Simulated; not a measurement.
# CH6O2Si at 11 levels of theory: results, times and hardware

CH6O2Si has 10 atoms, and is taken here as neutral and with spin multiplicity 1. A run at the CCSD(T)/def2-TZVPP level (219 basis functions) took 19 s, on 4 threads of an Intel Xeon 6975P-C (Granite Rapids). Every run below took under a minute.

Neighbour distances include: Si–O 1.63 to 1.64 Å, C–O 1.41 Å, Si–H 1.48 to 1.49 Å, O–H 0.96 Å. The geometry need not be a minimum. Single points, computed with an electronic-structure code. Each one ran with 4 threads of an Intel Xeon 6975P-C (Granite Rapids).

| Method | Basis | Energy (hartree) | Correlation energy (hartree) | HOMO–LUMO gap (eV) | Wall time | Notes |
| --- | --- | --- | --- | --- | --- | --- |
| BLYP-D4 | def2-TZVPP (219 functions) | −481.78598 | – | – | 0.75 s |  |
| PBE-D4 | def2-TZVPP (219 functions) | −481.45780 | – | – | 0.80 s |  |
| B97M-V | def2-TZVPP (219 functions) | −481.70641 | – | – | 2.6 s |  |
| r²SCAN-D4 | def2-TZVPP (219 functions) | −481.70227 | – | – | 1.4 s |  |
| B3LYP-D4 | def2-TZVPP (219 functions) | −481.86597 | – | – | 1.1 s |  |
| PBE0-D4 | def2-TZVPP (219 functions) | −481.49584 | – | 8.72 | 1.1 s |  |
| ωB97M-V | def2-TZVPP (219 functions) | −481.73351 | – | – | 2.6 s |  |
| B2PLYP | def2-TZVPP (219 functions) | −481.57388 | – | – | 1.8 s | 8 frozen orbitals |
| MP2 | def2-QZVPP (421 functions) | −481.05981 | −0.83725 | – | 7.5 s | 8 frozen orbitals |
| RPA@PBE | def2-TZVPP (219 functions) | −481.41668 | −1.26460 | – | 1.9 s | 8 frozen orbitals |
| CCSD(T) | def2-TZVPP (219 functions) | −481.04027 | −0.83698 | – | 19 s | 8 frozen orbitals |

At the same numerical settings on the same kind of machine, B2PLYP/def2-TZVPP took about 0.69 times as long as B97M-V/def2-TZVPP, RPA@PBE/def2-TZVPP about 0.71 times and CCSD(T)/def2-TZVPP about 7.3 times. A ratio under one can come from fewer iterations or a quieter host. No ratio to B97M-V/def2-TZVPP is drawn for MP2/def2-QZVPP, since the runs differ in settings.

The CCSD(T)/def2-TZVPP run was launched with `dft run in.yaml --threads 4 --pin off --events-out ev --progress --plain --max-ram 9574MiB`.

Times are wall-clock times, each measured once on a host shared with other jobs, which makes it rough. The program was a development build of December 2026, and later builds may differ in speed. Unless noted, its times include a search for a lower state from other starts. The results hold for the settings shown, and need not be converged.
